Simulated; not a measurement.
# How long does r²SCAN take for SiH3Br?

SiH3Br has 5 atoms, and is taken here as neutral and with spin multiplicity 1. A run at the r²SCAN-D4/def2-SVP level (65 basis functions) took 0.72 s, on 2 threads of an Arm Neoverse V2. Every run below took under ten seconds.

Neighbour distances: Si–Br 2.31 Å, Br–H 1.82 Å, Si–H 1.49 Å. No bond of normal length joins SiH2Br and H, which come within 1.92 Å. Single points, computed with an electronic-structure code. Each one ran with 2 threads of an Arm Neoverse V2.

| Method | Basis | Energy (hartree) | Wall time | Notes |
| --- | --- | --- | --- | --- |
| r²SCAN-D4 | def2-SVP (65 functions) | −2864.81060 | 0.72 s | no search from other starts |
| HF | STO-3G (30 functions) | −2831.61046 | 0.08 s |  |

No cost ratio is given, since the runs differ in settings.

The r²SCAN-D4/def2-SVP run was launched with `dft run input.yaml --threads 2 --pin off --max-ram 4350MiB --events-out events.jsonl --progress --plain --runs-dir runs`.

Times are wall-clock times, each measured once on a host shared with other jobs, which makes it rough. The program was a development build of December 2026, and later builds may differ in speed. Unless noted, its times include a search for a lower state from other starts. Results belong to these settings; their convergence is not shown here.
